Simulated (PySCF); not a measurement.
# CH2Cl2: results and run times by method

CH2Cl2 (SMILES [CH2]Cl.[Cl-]) has 5 atoms, and is taken here with a charge of −1 and with spin multiplicity 2. A run at the PBE0-D3(BJ)/ma-def2-TZVP level (129 basis functions) finished in 4.3 s in PySCF, on 1 thread of an Arm Neoverse V1.

Neighbour distances: C–Cl 1.73 Å, C–H 1.09 to 1.11 Å. No bond of normal length joins CH2Cl and Cl, which come within 2.31 Å. Single points, run with PySCF 2.14.0 (with in-house routines). Settings: ma-def2-TZVP (129 functions); unrestricted; density fitting. Each one ran with 1 thread of an Arm Neoverse V1.

| Method | Energy (hartree) | Wall time |
| --- | --- | --- |
| LDA | −956.42131 | 4.6 s |
| BP86-D3(BJ) | −959.86515 | 5.5 s |
| TPSS-D3(BJ) | −959.82253 | 12 s |
| B97-2 | −959.82155 | 4.4 s |
| LC-ωPBE | −959.49194 | 6.7 s |
| PBE0-D3(BJ) | −959.41714 | 4.3 s |

With matching settings and hardware, PBE0-D3(BJ) took about as long as LDA. No ratio to LDA is drawn for TPSS-D3(BJ), since the runs differ in settings.

Each time is the wall time of a single run on a host shared with other jobs, which makes it rough. The results hold for the settings shown, and need not be converged.
